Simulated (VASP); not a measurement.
# The cost of calculations on TlSiSe2

The system is a crystal of composition TlSiSe2. A run at the r²SCAN level (8 atoms, 5×5×5 k mesh) took 8.4 min in VASP, with 1 MPI rank on an AMD EPYC 7R13 (Zen 3).

Starting cell: 8 atoms, space group I4/mcm, edges of 6.503 Å, angles of 105.4°, 105.4° and 117.9°, 26.02 Å³ per atom. Relaxation of cell and atoms, run with VASP 6.6.1. Settings: plane waves to 600 eV with PAW (Se, Si, Tl_d); a 6×6×6 k mesh; no spin polarisation. PBE took 38 min with 1 MPI rank on an AMD EPYC (Zen 5). Result: relaxed volume 23.12 Å³/atom, no gap.

Another cell: 8 atoms, space group I4/mcm, edges of 6.328, 6.446 and 6.446 Å, angles of 103.9°, 119.4° and 60.6°, 24.95 Å³ per atom. Single point with forces, stress and fields on a grid, computed with VASP 6.6.1. Settings: plane waves to 520 eV with PAW (Se, Si, Tl_d); a 5×5×5 k mesh; no spin polarisation. r²SCAN took 8.4 min with 1 MPI rank on an AMD EPYC 7R13 (Zen 3). Result: no gap, pressure 3.0 GPa, largest force 0.513 eV/Å.

The forces show that the atoms are well away from equilibrium. The time of r²SCAN includes a first step with PBE, which took 93 s.

Each step of the r²SCAN run was launched with `mpirun -np 1 vasp_std > vasp.out`.

Times are wall-clock times, each measured once on a shared host, where other jobs can slow it. Results belong to these settings; their convergence is not shown here.
